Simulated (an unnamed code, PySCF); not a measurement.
# C6H10Si at 4 levels of theory: results, times and hardware

C6H10Si (SMILES C#CC1CC([SiH3])C1) has 17 atoms, and is taken here as neutral and with spin multiplicity 1. A run at the CCSD(T)/def2-SVP level (152 basis functions) needed 88 s in the unnamed code, on 2 threads of an Intel Xeon at 2.5 GHz (Skylake/Cascade Lake).

Neighbour distances: Si–C 1.89 Å, C–C 1.22 to 1.56 Å, Si–H 1.50 Å, C–H 1.07 to 1.10 Å. Single points, run with the unnamed code. Each run used 2 threads of an Intel Xeon at 2.5 GHz (Skylake/Cascade Lake).

| Method | Basis | Energy (hartree) | Correlation energy (hartree) | Wall time | Notes |
| --- | --- | --- | --- | --- | --- |
| MP2 | def2-TZVPP (368 functions) | −523.06079 | −1.10567 | 46 s | 11 frozen orbitals |
| CCSD(T) | def2-SVP (152 functions) | −522.61962 | −1.01923 | 88 s | 11 frozen orbitals |

No ratio is drawn from the two times, since the runs differ in settings.

Another geometry was used too. Neighbour distances: Si–C 1.89 Å, C–C 1.21 to 1.55 Å, Si–H 1.50 Å, C–H 1.07 to 1.10 Å. NMR calculation with field gradients, computed with PySCF 2.14.0 (with in-house routines). Settings: pcSseg-1 (176 functions); density fitting; continuum solvent, chloroform; WP04. Result: mean C shielding 128.2 ppm, mean H shielding 29.08 ppm, HOMO–LUMO gap 7.55 eV.

Another geometry was used too. Neighbour distances: Si–C 1.90 Å, C–C 1.20 to 1.54 Å, Si–H 1.46 to 1.47 Å, C–H 1.05 to 1.09 Å. Single point, run with the unnamed code. Settings: def2-SVP (152 functions); no search from other starts. r²SCAN-D4 took 6.3 s on 2 threads of an Intel Xeon at 2.5 GHz (Skylake/Cascade Lake). Result: energy −523.60325 hartree, HOMO–LUMO gap 6.82 eV.

The CCSD(T)/def2-SVP run was launched with `dft run input.yaml --threads 2 --pin off --max-ram 5220MiB --events-out events.jsonl --progress --plain --runs-dir runs`.

Each time is the wall time of a single run on a host shared with other jobs, which makes it rough. The times of the unnamed code are those of a development build of December 2026. Unless noted, its times include a search for a lower state from other starts. Results belong to these settings; their convergence is not shown here.
